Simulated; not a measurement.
# What PBE and MP2 cost for CH8BFSi

CH8BFSi (SMILES B[SiH3].CF) has 12 atoms, and is taken here as neutral and with spin multiplicity 1. A run at the MP2/def2-SVPD level (151 basis functions) took 4.5 s, on 1 thread of an Intel Xeon at 2.7 GHz.

Neighbour distances include: B–Si 1.95 Å, C–F 1.37 Å, Si–H 1.47 to 1.48 Å, C–H 1.09 Å. No bond of normal length joins CH3F and BSiH5, which come within 2.79 Å. Single points, run with an electronic-structure code. Settings: def2-SVPD (151 functions). Hardware for each run: 1 thread of an Intel Xeon at 2.7 GHz.

| Method | Energy (hartree) | Correlation energy (hartree) | Wall time | Notes |
| --- | --- | --- | --- | --- |
| PBE-D3(BJ) | −456.46574 | – | 3.3 s |  |
| SVWN5 | −454.29699 | – | 1.7 s |  |
| r²SCAN-D4 | −456.70320 | – | 6.6 s |  |
| HF | −455.31143 | – | 2.2 s |  |
| B3LYP-D3(BJ) | −456.87238 | – | 4.5 s |  |
| ωB97M-V | −456.71018 | – | 13 s |  |
| ωB97X | −456.78295 | – | 11 s |  |
| MP2 | −455.86271 | −0.55127 | 4.5 s | 8 frozen orbitals |

With matching settings and hardware, r²SCAN-D4 took about 2.0 times as long as PBE-D3(BJ), ωB97M-V about 3.8 times and MP2 about 1.4 times.

The MP2 run was launched with `dft run input.yaml --threads 1 --pin off --max-ram 2610MiB --events-out events.jsonl --progress --plain --runs-dir runs`.

Times are wall-clock times, each measured once on a host shared with other jobs, which makes it rough. The program was a development build of December 2026, and later builds may differ in speed. Unless noted, its times include a search for a lower state from other starts. Results belong to these settings; their convergence is not shown here.
